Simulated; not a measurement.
# The cost of calculations on CH4ClFN2Si

CH4ClFN2Si (SMILES N=C(F)[SiH](N)Cl) has 10 atoms, and is taken here as neutral and with spin multiplicity 1. A run at the CCSD(T)/def2-TZVPP level (264 basis functions) needed 52 s, on 4 threads of an Intel Xeon 6975P-C (Granite Rapids).

Neighbour distances include: Si–Cl 2.06 Å, Si–N 1.69 Å, Si–C 1.89 Å, C–F 1.35 Å. Single points, run with an electronic-structure code. Each one ran with 4 threads of an Intel Xeon 6975P-C (Granite Rapids).

| Method | Basis | Energy (hartree) | Correlation energy (hartree) | HOMO–LUMO gap (eV) | Dipole (D) | Wall time | Notes |
| --- | --- | --- | --- | --- | --- | --- | --- |
| LDA | def2-TZVPP (264 functions) | −995.23935 | – | 4.60 | – | 0.85 s |  |
| BLYP-D4 | def2-TZVPP (264 functions) | −999.72600 | – | 4.72 | – | 1.2 s |  |
| B97M-V | def2-TZVPP (264 functions) | −999.51757 | – | 5.36 | – | 3.8 s |  |
| r²SCAN-D4 | def2-TZVPP (264 functions) | −999.58920 | – | 5.21 | 1.67 | 2.5 s | also forces |
| HSE06-D4 | def2-TZVPP (264 functions) | −999.20514 | – | 6.40 | – | 2.1 s |  |
| PBE0-D4 | def2-TZVPP (264 functions) | −999.23131 | – | 7.19 | – | 1.9 s |  |
| ωB97X-V | def2-TZVPP (264 functions) | −999.57087 | – | 11.98 | – | 4.0 s |  |
| B2PLYP | def2-TZVPP (264 functions) | −999.34584 | – | – | – | 3.7 s | 14 frozen orbitals |
| MP2 | def2-QZVPP (488 functions) | −998.42662 | −1.21363 | – | – | 14 s | 14 frozen orbitals |
| RPA@PBE | def2-TZVPP (264 functions) | −998.88149 | −1.77740 | – | – | 3.2 s | 14 frozen orbitals |
| CCSD(T) | def2-TZVPP (264 functions) | −998.38617 | −1.20620 | – | – | 52 s | 14 frozen orbitals |

At the same numerical settings on the same kind of machine, B2PLYP/def2-TZVPP took about 3.1 times as long as BLYP-D4/def2-TZVPP, RPA@PBE/def2-TZVPP about 2.7 times and CCSD(T)/def2-TZVPP about 43 times. No ratio to BLYP-D4/def2-TZVPP is drawn for r²SCAN-D4/def2-TZVPP or MP2/def2-QZVPP, since the runs differ in settings.

The CCSD(T)/def2-TZVPP run was launched with `dft run in.yaml --threads 4 --pin off --events-out ev --progress --plain --max-ram 10444MiB`.

Each time is the wall time of a single run on a shared host, where other jobs can slow it. The times of the program are those of a development build of December 2026. Unless noted, its times include a search for a lower state from other starts. The results hold for the settings shown, and need not be converged.
